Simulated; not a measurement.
How long does CCSD(T) take for Ge2Si7AsH15?

Ge2Si7AsH15 has 25 atoms, and is taken here as neutral and with spin multiplicity 1. A run at the CCSD(T)/def2-TZVP level (431 basis functions) finished in 60 s, on one NVIDIA H100 GPU and 4 threads of an AMD EPYC 7R13 (Zen 3). Every run below took under five minutes.

Neighbour distances include: Ge–As 2.50 Å, Ge–Ge 2.49 Å, Ge–Si 2.40 to 2.46 Å, Si–Si 2.35 to 2.36 Å. Single points, run with an electronic-structure code. Hardware for each run: one NVIDIA H100 GPU and 4 threads of an AMD EPYC 7R13 (Zen 3).

Method     Basis                      Energy (hartree)  Dipole (D)  Wall time  Notes
LDA        def2-TZVPP                 −8407.69741       6.67        5.1 s      also forces
PBE-D4     def2-TZVPP                 −8423.50507       6.70        8.0 s      also forces
B97M-V     def2-TZVPP                 −8423.77829       7.18        7.4 s      also forces
r²SCAN-D4  def2-TZVPP                 −8425.28448       6.99        5.1 s      also forces
B3LYP-D4   def2-TZVPP                 −8425.81691       6.95        8.5 s      also forces
PBE0-D4    def2-TZVPP                 −8423.87948       7.09        8.9 s      also forces
ωB97M-V    def2-TZVPP                 −8424.92989       7.22        11 s       also forces
B2PLYP     def2-TZVPP                 −8423.48844       –           10 s
MP2        def2-TZVPP                 −8417.93002       –           8.6 s
CCSD(T)    def2-TZVP (431 functions)  −8418.07505       –           60 s

No ratio to PBE-D4/def2-TZVPP is drawn for the higher levels, because of different settings or a GPU on a shared host.

Each time is the wall time of a single run on a host shared with other jobs, which makes it rough. Other jobs may have used the GPU too. The program was a development build of December 2026, and later builds may differ in speed. Unless noted, its times include a search for a lower state from other starts. The results hold for the settings shown, and need not be converged.
